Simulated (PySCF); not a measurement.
# How long does PBE0 take for C3H3NSe?

C3H3NSe (SMILES c1cn[se]c1) has 8 atoms, and is taken here as neutral and with spin multiplicity 1. An NMR calculation at the PBE0/pcSseg-1 level (124 basis functions) finished in 13 s in PySCF, on 1 thread of an Arm Neoverse V1.

Neighbour distances include: N–Se 1.78 Å, C–Se 1.84 Å, C–N 1.30 Å, C–C 1.36 to 1.41 Å. NMR calculations with field gradients, run with PySCF 2.14.0 (with in-house routines). Settings: density fitting. Hardware for each run: 1 thread of an Arm Neoverse V1.

| Method | Basis | Mean C shielding (ppm) | Mean H shielding (ppm) | HOMO–LUMO gap (eV) | Wall time | Notes |
| --- | --- | --- | --- | --- | --- | --- |
| LC-ωPBE | pcseg-1 (98 functions) | 41.7 | 23.21 | 10.81 | 10 s | continuum solvent, tetrahydrofuran |
| PBE0 | pcSseg-1 (124 functions) | 34.3 | 23.28 | 6.21 | 13 s | also fields on a grid |

No ratio is drawn from the two times, since the runs differ in settings.

Each time is the wall time of a single run on a host shared with other jobs, which makes it rough. Results belong to these settings; their convergence is not shown here.
